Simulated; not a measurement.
# Timings for Cd16Si16P31Br: PBE, HSE06 and more

The system is a supercell of composition Cd16Si16P31Br with a charge of +1 per cell. A run at the HSE06 level (64 atoms, 1×1×1 k mesh) took 99 s, on one NVIDIA H100 GPU and 2 threads of an AMD EPYC 7R13 (Zen 3). Every run below took under five minutes.

Cell: 64 atoms, edges of 11.289, 11.289 and 10.501 Å, angles of 90°, 20.91 Å³ per atom. Single points with forces, populations and analysis of states, run with an electronic-structure code. Settings: plane waves to 420 eV with PAW; spin-polarised. Each one ran with one NVIDIA H100 GPU and 2 threads of an AMD EPYC 7R13 (Zen 3).
- PBE (1×1×1 shifted mesh; symmetry off): 8.2 s; gap 0.30 eV, largest force 0.155 eV/Å, net moment 1.00 μB
- PBEsol (1×1×1 mesh): 6.7 s; gap 0.20 eV, largest force 0.298 eV/Å, net moment 1.00 μB
- HSE06 (1×1×1 mesh): 99 s; largest force 0.461 eV/Å

No ratio to PBE is drawn for HSE06, since the runs differ in settings. At one k point in this cell, the results of HSE06 may be off.

The HSE06 run was launched with `dft run in.yaml --threads 2 --pin off --max-ram 20900MiB --runs-dir r --events-out ev --progress --plain --backend cuda --devices 0, --max-vram 18GiB`.

Each time is the wall time of a single run on a shared host, where other jobs can slow it. Other jobs may have used the GPU too. The times of the program are those of a development build of December 2026. With spin, its times can include a search for a lower state. Gaps lie between the cell's highest filled and lowest empty level on the k mesh. Results belong to these settings; their convergence is not shown here.
